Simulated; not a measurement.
# The cost of calculations on MoGe

MoGe has 2 atoms, and is taken here as neutral and with spin multiplicity 1. A run at the CCSDT(Q)/def2-TZVPP level (104 basis functions) took 27 s, on one NVIDIA H100 GPU and 2 threads of an AMD EPYC 7R13 (Zen 3). Every run below took under ten minutes.

Neighbour distances: Mo–Ge 2.32 Å. Single points, run with an electronic-structure code. Settings: def2-TZVPP (104 functions); core potential.

| Method | Energy (hartree) | Correlation energy (hartree) | Wall time | Hardware | Notes |
| --- | --- | --- | --- | --- | --- |
| PBE | −2144.78293 | – | 66 s | 1 thread, AMD EPYC 7R13 (Zen 3) | unrestricted |
| r²SCAN | −2145.08480 | – | 3.7 min | 1 thread, AMD EPYC 7R13 (Zen 3) | unrestricted |
| HF | −2142.82137 | – | 55 s | 1 thread, AMD EPYC 7R13 (Zen 3) | unrestricted |
| B3LYP | −2145.13185 | – | 80 s | 1 thread, AMD EPYC 7R13 (Zen 3) | unrestricted |
| PBE0 | −2144.78114 | – | 48 s | 1 thread, AMD EPYC 7R13 (Zen 3) | unrestricted |
| ωB97M-V | −2144.83618 | – | 6.1 min | 1 thread, AMD EPYC 7R13 (Zen 3) | unrestricted |
| B2PLYP | −2144.45612 | – | 2.2 min | 1 thread, AMD EPYC 7R13 (Zen 3) | 18 frozen orbitals; unrestricted |
| RPA@PBE | −2143.18514 | −0.48481 | 85 s | 1 thread, AMD EPYC 7R13 (Zen 3) | 18 frozen orbitals; unrestricted |
| CCSDT(Q) | −2143.06044 | −0.35175 | 27 s | 1 × NVIDIA H100 + 2 threads, AMD EPYC 7R13 (Zen 3) | 18 frozen orbitals |

No ratio to PBE is drawn for the higher levels, because of different hardware or settings or searches for a lower state. ⟨S²⟩ of the unrestricted determinant reaches 3.57, against 0.00 for a pure spin state. The T1 diagnostic reaches 0.095, so coupled cluster is less dependable here than usual.

The CCSDT(Q) run was launched with `dft run in.yaml --threads 2 --pin off --events-out ev --progress --plain --max-ram 23808MiB --backend cuda --devices 0, --max-vram 18GiB`.

Each time is the wall time of a single run on a host shared with other jobs, which makes it rough. Other jobs may have used the GPU too. The program was a development build of December 2026, and later builds may differ in speed. Unless noted, its times include a search for a lower state from other starts. The results hold for the settings shown, and need not be converged.
